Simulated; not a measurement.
# The cost of calculations on C4H7GeNSi

C4H7GeNSi (SMILES N#CC1C=C[SiH]1[GeH3]) has 14 atoms, and is taken here as neutral and with spin multiplicity 1. A run at the CCSD(T)/def2-SVP level (155 basis functions) needed 41 s, on 4 threads of an Arm Neoverse V1.

Neighbour distances include: Ge–Si 2.38 Å, Si–C 1.87 to 1.95 Å, C–N 1.17 Å, C–C 1.35 to 1.53 Å. Single points, run with an electronic-structure code. Hardware for each run: 4 threads of an Arm Neoverse V1.
- MP2 (def2-TZVPP, 343 functions; 19 frozen orbitals): 12 s; energy −2575.52573 hartree, correlation energy −1.19232 hartree
- CCSD(T) (def2-SVP, 155 functions; 19 frozen orbitals): 41 s; energy −2574.82086 hartree, correlation energy −1.09078 hartree

No ratio is drawn from the two times, since the runs differ in settings.

Another geometry was used too. Neighbour distances include: Ge–Si 2.34 Å, Si–C 1.89 to 1.96 Å, C–N 1.15 Å, C–C 1.33 to 1.51 Å. Single point, computed with an electronic-structure code. Settings: def2-SVP (155 functions); no search from other starts. r²SCAN-D4 took 2.5 s on 4 threads of an Arm Neoverse V1. Result: energy −2577.15296 hartree.

The CCSD(T)/def2-SVP run was launched with `dft run input.yaml --threads 4 --pin off --max-ram 7830MiB --events-out events.jsonl --progress --plain --runs-dir runs`.

Each time is the wall time of a single run on a shared host, where other jobs can slow it. The times of the program are those of a development build of December 2026. Unless noted, its times include a search for a lower state from other starts. Results belong to these settings; their convergence is not shown here.
